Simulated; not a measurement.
# Ga35N35F at 3 levels of theory: results, times and hardware

The system is a supercell of composition Ga35N35F with a charge of +1 per cell. A run at the HSE06 level (71 atoms, 1×1×1 shifted k mesh) finished in 61 s, on one NVIDIA H100 GPU and 4 threads of an AMD EPYC 7R13 (Zen 3), building on an earlier run.

Cell: 71 atoms, edges of 9.656, 9.656 and 10.487 Å, angles of 90°, 90° and 120°, 11.93 Å³ per atom. Single points with forces, computed with an electronic-structure code. Settings: spin-polarised; total moment held. Each one ran with one NVIDIA H100 GPU and 4 threads of an AMD EPYC 7R13 (Zen 3).
- PBE (plane waves to 420 eV with PAW (an earlier set); 2×2×2 shifted mesh; started from an earlier run; also populations, field gradients and analysis of states): 18 s; gap 0.48 eV, largest force 0.073 eV/Å, net moment 2.00 μB
- r²SCAN (plane waves to 500 eV with PAW (an earlier set); 2×2×2 shifted mesh): 8.3 s; gap 0.64 eV, largest force 0.229 eV/Å, net moment 2.00 μB
- HSE06 (plane waves to 420 eV with PAW (an earlier set); 1×1×1 shifted mesh; started from an earlier run; also populations, field gradients and analysis of states): 61 s; gap 1.13 eV, largest force 0.380 eV/Å, net moment 2.00 μB

No ratio to PBE is drawn for r²SCAN or HSE06, since the runs differ in settings. At one k point in this cell, the results of HSE06 may be off.

Each time is the wall time of a single run on a shared host, where other jobs can slow it. Other jobs may have used the GPU too. The times of the program are those of a development build of December 2026. With spin, its times can include a search for a lower state. Gaps lie between the cell's highest filled and lowest empty level on the k mesh. The 1×1×1 mesh is coarse, and a denser one would cost more. The results hold for the settings shown, and need not be converged.
